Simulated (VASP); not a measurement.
# What PBE and r²SCAN cost for W3Si8

The system is a supercell of composition W3Si8. A run at the r²SCAN level (11 atoms, 4×4×3 k mesh) took 5.0 min in VASP, with 1 MPI rank on an Intel Xeon.

Cell: 11 atoms, edges of 4.567, 4.567 and 7.868 Å, angles of 90°, 14.92 Å³ per atom. Single points with forces, stress and fields on a grid, computed with VASP 6.6.1. Settings: no spin polarisation. Hardware for each run: 1 MPI rank on an Intel Xeon.

| Method | Basis | k mesh | Gap (eV) | Pressure (GPa) | Largest force (eV/Å) | Wall time |
| --- | --- | --- | --- | --- | --- | --- |
| PBE | PAW (Si, W_sv), 520 eV | 7×7×5 | none | 0.1 | 0.194 | 14 min |
| r²SCAN | PAW (Si, W_sv), 440 eV | 4×4×3 | none | −3.3 | 0.158 | 5.0 min |

No cost ratio is given, since the runs differ in settings. The time of r²SCAN includes a first step with PBE, which took 88 s.

Each step of the r²SCAN run was launched with `mpirun -np 1 vasp_std > vasp.out`.

Each time is the wall time of a single run on a host shared with other jobs, which makes it rough. Results belong to these settings; their convergence is not shown here.
